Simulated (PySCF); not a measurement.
# BBrClF at 2 levels of theory: results, times and hardware

The system is BBrClF in a periodic box. A run at the G₀W₀@PBE0 level (4 atoms, 1×1×1 k mesh) needed 73 s in PySCF, on 2 threads of an Intel Xeon at 2.7 GHz, building on an earlier run. Every run below took under five minutes.

Cell: 4 atoms, edges of 10.000, 12.000 and 12.000 Å, angles of 90°. Single points, computed with PySCF 2.14.0. Settings: Gaussian basis pob-tzvp-rev2 (all-electron); a 1×1×1 k mesh; no spin polarisation; integrals read from an earlier run. Hardware for each run: 2 threads of an Intel Xeon at 2.7 GHz.

| Method | Gap (eV) | Correlation energy (eV/atom) | Wall time | Notes |
| --- | --- | --- | --- | --- |
| RPA@PBE | – | −6.235 | 59 s | 16 frozen bands; time includes a second solve with a finite-size correction |
| G₀W₀@PBE0 | 12.36 | – | 73 s | 16 frozen bands |

No ratio is drawn from the two times, because of a start from an earlier run. The 12.36 eV of G₀W₀@PBE0 is a quasiparticle gap; its starting point has 7.85 eV.

The G₀W₀@PBE0 run was launched with `OMP_NUM_THREADS=2 python -u run.py > log`.

Each time is the wall time of a single run on a shared host, where other jobs can slow it. Gaps lie between the cell's highest filled and lowest empty level on the k mesh. Results belong to these settings; their convergence is not shown here.
